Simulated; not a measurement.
What PBE and MP2 cost for V3N3

V3N3 has 6 atoms, and is taken here as neutral and with spin multiplicity 5, which need not be its ground state. A run at the MP2/def2-TZVP level (228 basis functions) finished in 39 s, on 4 threads of an Arm Neoverse V2, building on an earlier run. Every run below took under five minutes.

Neighbour distances: V–V 2.51 to 2.53 Å, V–N 1.71 to 1.90 Å. Single points, run with an electronic-structure code. Settings: unrestricted; no search from other starts. Each one ran with 4 threads of an Arm Neoverse V2.

Method     Basis                      Energy (hartree)  Correlation energy (hartree)  Wall time  Notes
PBE-D4     def2-TZVP (228 functions)  −2995.58036       –                             24 s       started from an earlier run
r²SCAN-D4  def2-TZVP (228 functions)  −2996.21891       –                             67 s       started from an earlier run
HF         STO-3G (69 functions)      −2960.65499       –                             3.7 s
LC-ωPBE    def2-TZVP (228 functions)  −2995.58759       –                             36 s       started from an earlier run
PBE0-D4    def2-TZVP (228 functions)  −2995.50115       –                             56 s       started from an earlier run
PBE-QIDH   def2-TZVP (228 functions)  −2995.01638       –                             38 s       18 frozen orbitals; started from an earlier run
MP2        def2-TZVP (228 functions)  −2993.60744       −1.72502                      39 s       18 frozen orbitals; started from an earlier run

No ratio to PBE-D4/def2-TZVP is drawn for the higher levels, because of a start from an earlier run. ⟨S²⟩ of the unrestricted determinant reaches 8.64, against 6.00 for a pure spin state.

The MP2/def2-TZVP run was launched with:
    dft run in.yaml --threads 4 --pin off --events-out ev --progress --plain --max-ram 4787MiB

Each time is the wall time of a single run on a host shared with other jobs, which makes it rough. The times of the program are those of a development build of December 2026. The results hold for the settings shown, and need not be converged.
